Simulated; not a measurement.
# What PBE and PBE0 cost for Be4H16O4

Be4H16O4 has 24 atoms, and is taken here with a charge of +1 and with spin multiplicity 2. A run at the PBE0-D4/def2-TZVP level (296 basis functions) needed 12 s, on 4 threads of an Arm Neoverse V2. Every run below took under a minute.

Neighbour distances: Be–O 1.60 Å, O–H 1.02 Å, Be–H 1.39 Å. No bond of normal length joins BeH4O, BeH4O, BeH4O and BeH4O, which come within 1.40 Å. Single points, computed with an electronic-structure code. Settings: def2-TZVP (296 functions); unrestricted; no search from other starts. Hardware for each run: 4 threads of an Arm Neoverse V2.
- PBE-D4 (started from an earlier run): 6.5 s; energy −368.91623 hartree
- B97M-V (started from an earlier run): 24 s; energy −369.38474 hartree
- PBE0-D4: 12 s; energy −368.92328 hartree

No ratio to PBE-D4 is drawn for B97M-V or PBE0-D4, because of different settings or a start from an earlier run.

The PBE0-D4 run was launched with `dft run in.yaml --threads 4 --pin off --events-out ev --progress --plain --max-ram 4787MiB`.

Times are wall-clock times, each measured once on a host shared with other jobs, which makes it rough. The program was a development build of December 2026, and later builds may differ in speed. Results belong to these settings; their convergence is not shown here.
